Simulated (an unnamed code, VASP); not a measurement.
# How long does r²SCANh take for Si32Cl?

The system is a supercell of composition Si32Cl with a charge of −1 per cell. A run at the r²SCANh level (33 atoms, 1×1×1 k mesh) needed 8.6 min in VASP, with 1 MPI rank on an Intel Xeon.

Cell: 33 atoms, edges of 9.474 Å, angles of 109.5°, 19.84 Å³ per atom. Single points with forces and stress, run with VASP 6.6.1. Settings: a 1×1×1 k mesh; no spin polarisation. Each one ran with 1 MPI rank on an Intel Xeon.

| Method | Basis | Largest force (eV/Å) | Wall time | Notes |
| --- | --- | --- | --- | --- |
| PBE | PAW (Cl, Si), 400 eV | 0.015 | 76 s | also fields on a grid |
| r²SCANh | PAW (Cl, Si), 440 eV | 0.091 | 8.6 min | PRECFOCK = Fast |

No ratio is drawn from the two times, since the runs differ in settings. The time of r²SCANh includes a first step with PBE, which took 97 s.

Cell: 33 atoms, edges of 9.474 Å, angles of 109.5°, 19.84 Å³ per atom. Its atoms' positions may differ from those above. Single points with forces, computed with the unnamed code. Settings: a 1×1×1 shifted k mesh; no spin polarisation. Hardware for each run: 8 threads of an Intel Xeon 6975P-C (Granite Rapids).

| Method | Basis | Gap (eV) | Largest force (eV/Å) |
| --- | --- | --- | --- |
| LDA | PAW (an earlier set), 420 eV | 1.64 | 0.065 |
| r²SCAN | PAW (an earlier set), 500 eV | 1.95 | 0.053 |

Each step of the r²SCANh run was launched with `mpirun -np 1 vasp_gam > vasp.out`.

Each time is the wall time of a single run on a host shared with other jobs, which makes it rough. Gaps lie between the cell's highest filled and lowest empty level on the k mesh. The 1×1×1 mesh is coarse, and a denser one would cost more. The results hold for the settings shown, and need not be converged.
